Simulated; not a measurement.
B at 3 levels of theory: results, times and hardware

The system is a periodic cell of composition B. A relaxation of cell and atoms at the r²SCAN level (28 atoms, 6×6×4 k mesh) took 2.0 min, on 8 threads of an Intel Xeon at 2.5 GHz (Skylake/Cascade Lake). Every run below took under five minutes.

Starting cell: 28 atoms, space group Pnnm, edges of 5.041, 5.608 and 6.924 Å, angles of 90°, 6.99 Å³ per atom. Relaxations of cell and atoms, run with an electronic-structure code. Settings: a 6×6×4 k mesh; no spin polarisation. Hardware for each run: 8 threads of an Intel Xeon at 2.5 GHz (Skylake/Cascade Lake).

Method      Basis        Relaxed volume (Å³/atom)  Gap (eV)  Wall time  Notes
PBE-D3(BJ)  PAW, 420 eV  6.83                      1.53      97 s
PBEsol      PAW, 420 eV  6.89                      1.49      99 s
r²SCAN      PAW, 500 eV  6.98                      1.71      2.0 min    also fields on a grid

No ratio to PBE-D3(BJ) is drawn for r²SCAN, since the runs differ in settings.

The r²SCAN run was launched with:
    dft run input.yaml --threads 8 --pin off --max-ram 22528MiB --backend cpu --events-out ev --progress --plain --runs-dir out

Times are wall-clock times, each measured once on a host shared with other jobs, which makes it rough. The times of the program are those of a development build of December 2026. Gaps are read on the k mesh, which can miss the band edges. The results hold for the settings shown, and need not be converged.
